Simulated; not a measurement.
# C3H5AlBrN: results and run times by method

C3H5AlBrN (SMILES [CH3][Al]([Br])[CH2]C#N) has 11 atoms, and is taken here as neutral and with spin multiplicity 1. A run at the CCSD(T)/def2-SVP level (131 basis functions) needed 35 s, on 2 threads of an Arm Neoverse V1. Every run below took under a minute.

Neighbour distances include: Al–Br 2.27 Å, Al–C 1.94 to 1.99 Å, C–N 1.16 Å, C–C 1.45 Å. Single points, run with an electronic-structure code. Hardware for each run: 2 threads of an Arm Neoverse V1.
- MP2 (def2-TZVPP, 284 functions; 18 frozen orbitals): 12 s; energy −2986.48818 hartree, correlation energy −1.02901 hartree
- CCSD(T) (def2-SVP, 131 functions; 18 frozen orbitals): 35 s; energy −2985.77865 hartree, correlation energy −0.91454 hartree

No cost ratio is given, since the runs differ in settings.

Another geometry was used too. Neighbour distances include: Al–Br 2.27 Å, Al–C 1.97 to 2.02 Å, C–N 1.15 Å, C–C 1.43 Å. Single point, computed with an electronic-structure code. Settings: def2-SVP (131 functions); no search from other starts. r²SCAN-D4 took 3.3 s on 2 threads of an Arm Neoverse V1. Result: energy −2988.08212 hartree, HOMO–LUMO gap 5.22 eV.

The CCSD(T)/def2-SVP run was launched with `dft run input.yaml --threads 2 --pin off --max-ram 5220MiB --events-out events.jsonl --progress --plain --runs-dir runs`.

Each time is the wall time of a single run on a shared host, where other jobs can slow it. The times of the program are those of a development build of December 2026. Unless noted, its times include a search for a lower state from other starts. The results hold for the settings shown, and need not be converged.
